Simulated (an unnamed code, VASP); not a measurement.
# Timings for SrPH3O4: PBE and r²SCAN

The system is a periodic cell of composition SrPH3O4. A run at the r²SCAN level (36 atoms, 4×4×3 k mesh) finished in 1.9 min in the unnamed code, on 1 thread of an Intel Xeon 6975P-C (Granite Rapids).

Cell: 36 atoms, space group P2_1/c, edges of 7.591, 7.050 and 8.216 Å, angles of 90°, 108.5° and 90°, 11.58 Å³ per atom. Single points with forces, stress, populations and field gradients, run with the unnamed code. Settings: a 4×4×3 k mesh; no spin polarisation. Each one ran with 1 thread of an Intel Xeon 6975P-C (Granite Rapids).

| Method | Basis | Gap (eV) | Pressure (GPa) | Largest force (eV/Å) | Wall time |
| --- | --- | --- | --- | --- | --- |
| PBE | PAW, 550 eV | 5.92 | 1.6 | 0.023 | 97 s |
| r²SCAN | PAW, 500 eV | 6.48 | −2.0 | 0.651 | 1.9 min |

The cell is the same as above. Single point with forces, stress and field gradients, run with VASP 6.6.1. Settings: plane waves to 580 eV with PAW (H, O, P, Sr_sv); a 4×4×3 k mesh; no spin polarisation. r²SCAN result: gap 6.46 eV, pressure −2.4 GPa, largest force 0.752 eV/Å.

The forces show that the atoms are well away from equilibrium.

The r²SCAN (unnamed code) run was launched with `dft run input.yaml --threads 1 --pin off --max-ram 3072MiB --backend cpu --events-out ev --progress --plain --runs-dir out`.

Times are wall-clock times, each measured once on a host shared with other jobs, which makes it rough. The unnamed code was a development build of December 2026, and later builds may differ in speed. Gaps are read on the k mesh, which can miss the band edges. The results hold for the settings shown, and need not be converged.
